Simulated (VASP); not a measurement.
# The cost of calculations on CoGe

The system is a crystal of composition CoGe. A relaxation of cell and atoms at the r²SCAN level (2 atoms, 6×6×6 k mesh) finished in 6.3 min in VASP, with 1 MPI rank on an AMD EPYC (Zen 5). Every run below took under ten minutes.

Starting cell: 2 atoms, space group F-43m, edges of 3.595 Å, angles of 60°, 16.43 Å³ per atom. Relaxations of cell and atoms, computed with VASP 6.6.1.

| Method | Basis | k mesh | Relaxed volume (Å³/atom) | Gap (eV) | Wall time | Hardware | Notes |
| --- | --- | --- | --- | --- | --- | --- | --- |
| PBE | PAW (Co, Ge_d), 600 eV | 6×6×6 | 18.31 | none | 28 s | 1 MPI rank, AMD EPYC (Zen 5) | no spin polarisation |
| PBEsol | PAW (Co, Ge_d), 600 eV | 14×14×14 | 17.46 | none | 91 s | 1 MPI rank, AMD EPYC 9R45 (Zen 5) | no spin polarisation |
| r²SCAN | PAW (Co, Ge_d), 660 eV | 6×6×6 | 17.71 | none | 6.3 min | 1 MPI rank, AMD EPYC (Zen 5) | spin-polarised; also populations |

No ratio to PBE is drawn for r²SCAN, since the runs differ in settings. The time of r²SCAN includes a first relaxation with PBE, which took 2.6 min.

Each step of the r²SCAN run was launched with `mpirun -np 1 vasp_std > vasp.out`.

Each time is the wall time of a single run on a shared host, where other jobs can slow it. The results hold for the settings shown, and need not be converged.
